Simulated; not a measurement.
# Rb2LiBa8Sb6O2 at 2 levels of theory: results, times and hardware

The system is a periodic cell of composition Rb2LiBa8Sb6O2. A run at the r²SCAN level (19 atoms, 4×4×4 k mesh) finished in 9.3 min, on 2 threads of an Arm Neoverse V2. Every run below took under ten minutes.

Cell: 19 atoms, space group P1, edges of 9.200, 9.335 and 10.298 Å, angles of 114°, 115.4° and 91°, 37.34 Å³ per atom. Single points with forces, stress, populations and field gradients, computed with an electronic-structure code. Settings: a 4×4×4 k mesh; no spin polarisation. Hardware for each run: 2 threads of an Arm Neoverse V2.

| Method | Basis | Gap (eV) | Pressure (GPa) | Largest force (eV/Å) | Wall time |
| --- | --- | --- | --- | --- | --- |
| PBE | PAW, 420 eV | none | −0.5 | 0.209 | 5.3 min |
| r²SCAN | PAW, 500 eV | none | −0.8 | 0.217 | 9.3 min |

No ratio is drawn from the two times, since the runs differ in settings.

The r²SCAN run was launched with `dft run input.yaml --threads 2 --pin off --max-ram 5120MiB --backend cpu --events-out ev --progress --plain --runs-dir out`.

Times are wall-clock times, each measured once on a shared host, where other jobs can slow it. The times of the program are those of a development build of December 2026. Results belong to these settings; their convergence is not shown here.
